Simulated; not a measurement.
# How long does r²SCAN take for CH4KNSi?

CH4KNSi (SMILES [K][N]1C[SiH2]1) has 8 atoms, and is taken here as neutral and with spin multiplicity 1. A run at the r²SCAN-D4/def2-SVP level (90 basis functions) finished in 0.66 s, on 2 threads of an AMD EPYC 9R45 (Zen 5). Every run below took under ten seconds.

Neighbour distances include: K–N 2.43 Å, Si–N 1.69 Å, Si–C 1.87 Å, C–N 1.46 Å. Single points, run with an electronic-structure code. Hardware for each run: 2 threads of an AMD EPYC 9R45 (Zen 5).
- r²SCAN-D4 (def2-SVP, 90 functions; no search from other starts): 0.66 s; energy −984.27548 hartree
- HF (STO-3G, 36 functions): 0.10 s; energy −972.05565 hartree

No ratio is drawn from the two times, since the runs differ in settings.

The r²SCAN-D4/def2-SVP run was launched with `dft run input.yaml --threads 2 --pin off --max-ram 4350MiB --events-out events.jsonl --progress --plain --runs-dir runs`.

Each time is the wall time of a single run on a shared host, where other jobs can slow it. The times of the program are those of a development build of December 2026. Unless noted, its times include a search for a lower state from other starts. Results belong to these settings; their convergence is not shown here.
